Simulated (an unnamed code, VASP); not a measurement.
# Timings for BeSn24O48: HSE06 and more

The system is a supercell of composition BeSn24O48. A run at the HSE06 level (73 atoms, 1×1×1 shifted k mesh) took 30 s in the unnamed code, on one NVIDIA GB300 GPU and 8 threads of an Arm Neoverse V2.

Cell: 73 atoms, edges of 9.538, 9.538 and 9.636 Å, angles of 90°, 12.01 Å³ per atom. Single points with forces, populations and analysis of states, computed with the unnamed code. Settings: a 1×1×1 shifted k mesh; no spin polarisation; symmetry off. Each one ran with one NVIDIA GB300 GPU and 8 threads of an Arm Neoverse V2.

| Method | Basis | Gap (eV) | Largest force (eV/Å) | Wall time |
| --- | --- | --- | --- | --- |
| r²SCAN | PAW, 500 eV | 1.51 | 0.058 | 5.8 s |
| HSE06 | PAW, 420 eV | 1.78 | 0.106 | 30 s |

No cost ratio is given, since the runs differ in settings. At one k point in this cell, the results of HSE06 may be off.

Cell: 73 atoms, edges of 9.538, 9.538 and 9.636 Å, angles of 90°, 12.01 Å³ per atom. Its atoms' positions may differ from those above. Single point with forces, stress and fields on a grid, computed with VASP 6.6.1. Settings: plane waves to 520 eV with PAW (Be, O, Sn_d); a 1×1×1 shifted k mesh; no spin polarisation; symmetry off. PBEsol result: gap 1.48 eV, pressure 4.7 GPa, largest force 0.089 eV/Å.

The HSE06 run was launched with `dft run in.yaml --threads 8 --pin off --max-ram 118750MiB --runs-dir r --events-out ev --progress --plain --backend cuda --devices 0,`.

Each time is the wall time of a single run on a host shared with other jobs, which makes it rough. Other jobs may have used the GPU too. The times of the unnamed code are those of a development build of December 2026. Gaps lie between the cell's highest filled and lowest empty level on the k mesh. The results hold for the settings shown, and need not be converged.
